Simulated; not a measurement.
# Ca32HO32 at 3 levels of theory: results, times and hardware

The system is a supercell of composition Ca32HO32 with a charge of −1 per cell. A run at the HSE06 level (65 atoms, 1×1×1 shifted k mesh) finished in 14 s, on one NVIDIA GB200 GPU and 8 threads of an Arm Neoverse V2.

Cell: 65 atoms, edges of 9.535 Å, angles of 90°, 13.34 Å³ per atom. Single points with forces, populations and analysis of states, run with an electronic-structure code. Settings: a 1×1×1 shifted k mesh; no spin polarisation; symmetry off.
- PBE (plane waves to 420 eV with PAW): 5.9 s on one NVIDIA H100 GPU and 2 threads of an AMD EPYC 7R13 (Zen 3); gap 2.82 eV, largest force 0.041 eV/Å
- r²SCAN (plane waves to 500 eV with PAW): 12 s on one NVIDIA H100 GPU and 2 threads of an AMD EPYC 7R13 (Zen 3); gap 3.23 eV, largest force 0.060 eV/Å
- HSE06 (plane waves to 420 eV with PAW): 14 s on one NVIDIA GB200 GPU and 8 threads of an Arm Neoverse V2; gap 4.14 eV, largest force 0.076 eV/Å

No ratio to PBE is drawn for r²SCAN or HSE06, since the runs differ in hardware or settings. The gap is 1.32 eV wider with HSE06 than with PBE.

Starting cell: 65 atoms, edges of 9.535 Å, angles of 90°, 13.34 Å³ per atom. Its atoms' positions may differ from those above. Relaxation of the atoms, run with an electronic-structure code. Further output: populations and analysis of states. Settings: plane waves to 420 eV with PAW; a 1×1×1 shifted k mesh; no spin polarisation; symmetry off. HSE06 took 30 s on one NVIDIA GB300 GPU and 8 threads of an Arm Neoverse V2. Result: gap 4.19 eV.

The HSE06 (single point) run was launched with `dft run in.yaml --threads 8 --pin off --max-ram 118750MiB --runs-dir r --events-out ev --progress --plain --backend cuda --devices 0, --max-vram 170GiB`.

Times are wall-clock times, each measured once on a shared host, where other jobs can slow it. Other jobs may have used the GPU too. The times of the program are those of a development build of December 2026. Gaps lie between the cell's highest filled and lowest empty level on the k mesh. The results hold for the settings shown, and need not be converged.
